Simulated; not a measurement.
# Timings for CH2GaOSn: HF and r²SCAN

CH2GaOSn (SMILES [Ga][O][CH][SnH]) has 6 atoms, and is taken here as neutral and with spin multiplicity 2. A run at the r²SCAN-D4/def2-SVP level (96 basis functions) finished in 3.0 s, on 2 threads of an Intel Xeon Platinum 8259CL (Cascade Lake). Every run below took under a minute.

Neighbour distances include: Sn–C 2.17 Å, Ga–O 1.79 Å, C–O 1.32 Å, Sn–H 1.81 Å. Single points, run with an electronic-structure code. Settings: unrestricted. Each one ran with 2 threads of an Intel Xeon Platinum 8259CL (Cascade Lake).

| Method | Basis | Energy (hartree) | Wall time | Notes |
| --- | --- | --- | --- | --- |
| r²SCAN-D4 | def2-SVP (96 functions) | −2253.31607 | 3.0 s | no search from other starts; core potential |
| HF | STO-3G (57 functions) | −7976.60970 | 44 s |  |

No cost ratio is given, since the runs differ in settings. ⟨S²⟩ of the unrestricted determinant reaches 2.35, against 0.75 for a pure spin state.

The r²SCAN-D4/def2-SVP run was launched with `dft run input.yaml --threads 2 --pin off --max-ram 4350MiB --events-out events.jsonl --progress --plain --runs-dir runs`.

Times are wall-clock times, each measured once on a shared host, where other jobs can slow it. The program was a development build of December 2026, and later builds may differ in speed. Unless noted, its times include a search for a lower state from other starts. The results hold for the settings shown, and need not be converged.
